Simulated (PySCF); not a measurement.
# What PBE and B3LYP cost for Si2P2H7Cl

Si2P2H7Cl (SMILES [SiH3][Si](P)(P)Cl) has 12 atoms, and is taken here as neutral and with spin multiplicity 1. An NMR calculation at the B3LYP/pcSseg-1 level (155 basis functions) needed 16 s in PySCF, on 1 thread of an Arm Neoverse V1. Every run below took under a minute.

Neighbour distances include: Si–Cl 2.09 Å, Si–P 2.26 Å, Si–Si 2.34 Å, P–H 1.43 Å. NMR calculations, computed with PySCF 2.14.0 (with in-house routines). Settings: pcSseg-1 (155 functions); density fitting. Each one ran with 1 thread of an Arm Neoverse V1.

| Method | Mean H shielding (ppm) | HOMO–LUMO gap (eV) | Wall time |
| --- | --- | --- | --- |
| BP86 | 28.45 | 4.84 | 21 s |
| PBE | 28.39 | 4.82 | 22 s |
| B3LYP | 28.75 | 6.38 | 16 s |
| CAM-B3LYP | 28.74 | 9.05 | 25 s |
| PBE0 | 28.54 | 6.69 | 16 s |

On like hardware and at like settings, PBE0 took about 0.73 times as long as PBE. A ratio under one can come from fewer iterations or a quieter host.

Times are wall-clock times, each measured once on a shared host, where other jobs can slow it. The results hold for the settings shown, and need not be converged.
